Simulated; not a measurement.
# In16P16H2O at 3 levels of theory: results, times and hardware

The system is a slab of composition In16P16H2O. A run at the HSE06-D3(BJ) level (35 atoms, 2×2×1 k mesh) took 11 min, on 8 threads of an Intel Xeon Platinum 8488C (Sapphire Rapids).

Cell: 35 atoms, edges of 8.300, 11.738 and 21.725 Å, angles of 90°. Single points, computed with an electronic-structure code. Settings: a 2×2×1 k mesh; no spin polarisation. Each one ran with 8 threads of an Intel Xeon Platinum 8488C (Sapphire Rapids).

| Method | Basis | Gap (eV) | Largest force (eV/Å) | Wall time | Notes |
| --- | --- | --- | --- | --- | --- |
| PBE-D3(BJ) | PAW, 420 eV | 0.76 | 1.292 | 11 s | also forces |
| r²SCAN+rVV10 | PAW, 500 eV | 0.98 | 1.516 | 2.4 min | also forces |
| HSE06-D3(BJ) | PAW, 420 eV | 1.35 | – | 11 min |  |

No ratio to PBE-D3(BJ) is drawn for r²SCAN+rVV10 or HSE06-D3(BJ), since the runs differ in settings. The gap is 0.59 eV wider with HSE06-D3(BJ) than with PBE-D3(BJ). The forces show that the atoms are well away from equilibrium.

The HSE06-D3(BJ) run was launched with `dft run input.yaml --threads 8 --pin off --max-ram 15360MiB --backend cpu --events-out ev --progress --plain --runs-dir out`.

Times are wall-clock times, each measured once on a host shared with other jobs, which makes it rough. The times of the program are those of a development build of December 2026. Gaps lie between the cell's highest filled and lowest empty level on the k mesh. Results belong to these settings; their convergence is not shown here.
